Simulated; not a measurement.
# The cost of calculations on CuSi96C95

The system is a supercell of composition CuSi96C95. A run at the HSE06 level (192 atoms, 1×1×1 shifted k mesh) finished in 4.3 min, on one NVIDIA GB300 GPU and 8 threads of an Arm Neoverse V2. Every run below took under five minutes.

Cell: 192 atoms, edges of 12.312, 15.994 and 10.076 Å, angles of 90°, 10.33 Å³ per atom. Single point with forces, populations and analysis of states, computed with an electronic-structure code. Settings: plane waves to 420 eV with PAW; a 1×1×1 shifted k mesh; spin-polarised; symmetry off. HSE06 took 4.3 min on one NVIDIA GB300 GPU and 8 threads of an Arm Neoverse V2. Result: largest force 0.090 eV/Å.

At one k point in this cell, the results of HSE06 may be off.

Starting cell: 192 atoms, edges of 12.312, 15.994 and 10.076 Å, angles of 90°, 10.33 Å³ per atom. Its atoms' positions may differ from those above. Relaxation of the atoms, computed with an electronic-structure code. Further output: populations. Settings: plane waves to 420 eV with PAW; a 1×1×1 shifted k mesh; spin-polarised; symmetry off. PBEsol took 23 s on one NVIDIA GB300 GPU and 8 threads of an Arm Neoverse V2. Result: gap 0.24 eV, net moment 3.00 μB.

The HSE06 run was launched with `dft run in.yaml --threads 8 --pin off --max-ram 118750MiB --runs-dir r --events-out ev --progress --plain --backend cuda --devices 0,`.

Times are wall-clock times, each measured once on a shared host, where other jobs can slow it. Other jobs may have used the GPU too. The program was a development build of December 2026, and later builds may differ in speed. With spin, its times can include a search for a lower state. Gaps lie between the cell's highest filled and lowest empty level on the k mesh. Results belong to these settings; their convergence is not shown here.
